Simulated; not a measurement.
# What PBE and r²SCAN cost for BaCd2

The system is a crystal of composition BaCd2. A relaxation of cell and atoms at the r²SCAN level (6 atoms, 8×8×8 k mesh) finished in 51 s, on 4 threads of an Intel Xeon Platinum 8559C (Emerald Rapids).

Starting cell: 6 atoms, space group Imma, edges of 6.580 Å, angles of 132.6°, 100.9° and 97.7°, 32.01 Å³ per atom. Relaxations of cell and atoms, run with an electronic-structure code. Settings: an 8×8×8 k mesh; no spin polarisation.
- PBE (plane waves to 420 eV with PAW): 6.0 min on 1 thread of an Arm Neoverse V1; relaxed volume 32.72 Å³/atom, no gap
- r²SCAN (plane waves to 500 eV with PAW): 51 s on 4 threads of an Intel Xeon Platinum 8559C (Emerald Rapids); relaxed volume 31.88 Å³/atom, no gap

No ratio is drawn from the two times, since the runs differ in hardware and settings.

The r²SCAN run was launched with `dft run input.yaml --threads 4 --pin off --max-ram 8192MiB --backend cpu --events-out ev --progress --plain --runs-dir out`.

Times are wall-clock times, each measured once on a shared host, where other jobs can slow it. The program was a development build of December 2026, and later builds may differ in speed. Results belong to these settings; their convergence is not shown here.
